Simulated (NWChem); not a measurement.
# The cost of calculations on BNH4O2

BNH4O2 (SMILES [NH2+]B(O)O) has 8 atoms, and is taken here with a charge of +1 and with spin multiplicity 2. A run at the PBE0/def2-SVP level (76 basis functions) took 43 s in NWChem, on 1 thread of an Intel Xeon 6975P-C (Granite Rapids).

Neighbour distances: B–O 1.33 to 1.34 Å, B–N 1.46 Å, O–H 0.96 to 0.97 Å, N–H 1.02 Å. Single points with forces, run with NWChem 7.3.0. Settings: unrestricted.

| Method | Basis | Energy (hartree) | Wall time | Hardware | Notes |
| --- | --- | --- | --- | --- | --- |
| HF | def2-SVP (76 functions) | −230.85847 | 7.8 s | 1 thread, Intel Xeon 6975P-C (Granite Rapids) |  |
| B3LYP | 6-31G* (68 functions) | −232.24129 | 38 s | 1 thread, AMD EPYC 9R14 (Zen 4) | Cartesian functions |
| PBE0 | def2-SVP (76 functions) | −231.82299 | 43 s | 1 thread, Intel Xeon 6975P-C (Granite Rapids) |  |

No ratio to HF/def2-SVP is drawn for B3LYP/6-31G* or PBE0/def2-SVP, since the runs differ in hardware or settings.

The PBE0/def2-SVP run was launched with `python run.py`.

Times are wall-clock times, each measured once on a host shared with other jobs, which makes it rough. Results belong to these settings; their convergence is not shown here.
